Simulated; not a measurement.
# The cost of calculations on Ba2Se3

Ba2Se3 has 5 atoms, and is taken here with a charge of −1 and with spin multiplicity 2. A run at the RPA@PBE/def2-TZVPD level (251 basis functions) took 1.7 min, on 4 threads of an AMD EPYC, building on an earlier run.

Neighbour distances: Ba–Ba 4.20 Å, Ba–Se 2.92 to 3.15 Å. Single points, computed with an electronic-structure code. Settings: def2-TZVPD (251 functions); unrestricted; no search from other starts; core potential; started from an earlier run. Each one ran with 4 threads of an AMD EPYC.

| Method | Energy (hartree) | Correlation energy (hartree) | Wall time | Notes |
| --- | --- | --- | --- | --- |
| BLYP-D4 | −7256.01677 | – | 2.5 min |  |
| PBE-D4 | −7254.91068 | – | 1.7 min | also forces |
| r²SCAN-D4 | −7255.94401 | – | 3.2 min |  |
| PBE0-D4 | −7255.10192 | – | 3.2 min |  |
| MP2 | −7251.20876 | −1.12722 | 81 s | 27 frozen orbitals |
| RPA@PBE | −7251.72634 | −1.73222 | 1.7 min | 27 frozen orbitals |

No ratio to PBE-D4 is drawn for the higher levels, since the runs differ in settings.

The RPA@PBE run was launched with `dft run in.yaml --threads 4 --pin off --events-out ev --progress --plain --max-ram 8704MiB`.

Each time is the wall time of a single run on a host shared with other jobs, which makes it rough. The times of the program are those of a development build of December 2026. Results belong to these settings; their convergence is not shown here.
